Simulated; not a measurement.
# How long does HSE06 take for Cu32ZnO16?

The system is a supercell of composition Cu32ZnO16 with a charge of +2 per cell. A run at the HSE06 level (49 atoms, 1×1×1 shifted k mesh) needed 16 s, on one NVIDIA GB200 GPU and 8 threads of an Arm Neoverse V2.

Cell: 49 atoms, edges of 8.445 Å, angles of 90°, 12.29 Å³ per atom. Single point with forces, populations and analysis of states, run with an electronic-structure code. Settings: plane waves to 420 eV with PAW; a 1×1×1 shifted k mesh; no spin polarisation; symmetry off. HSE06 took 16 s on one NVIDIA GB200 GPU and 8 threads of an Arm Neoverse V2. Result: gap 1.22 eV, largest force 0.643 eV/Å.

At one k point in this cell, the results of HSE06 may be off. The forces show that the atoms are well away from equilibrium.

Starting cell: 49 atoms, edges of 8.445 Å, angles of 90°, 12.29 Å³ per atom. Its atoms' positions may differ from those above. Relaxation of the atoms, computed with an electronic-structure code. Further output: populations. Settings: plane waves to 420 eV with PAW; a 1×1×1 shifted k mesh; no spin polarisation; symmetry off. PBEsol took 5.2 s on one NVIDIA GB200 GPU and 8 threads of an Arm Neoverse V2. Result: gap 0.23 eV.

The HSE06 run was launched with `dft run in.yaml --threads 8 --pin off --max-ram 118750MiB --runs-dir r --events-out ev --progress --plain --backend cuda --devices 0, --max-vram 170GiB`.

Times are wall-clock times, each measured once on a shared host, where other jobs can slow it. Other jobs may have used the GPU too. The program was a development build of December 2026, and later builds may differ in speed. Gaps lie between the cell's highest filled and lowest empty level on the k mesh. The 1×1×1 mesh is coarse, and a denser one would cost more. The results hold for the settings shown, and need not be converged.
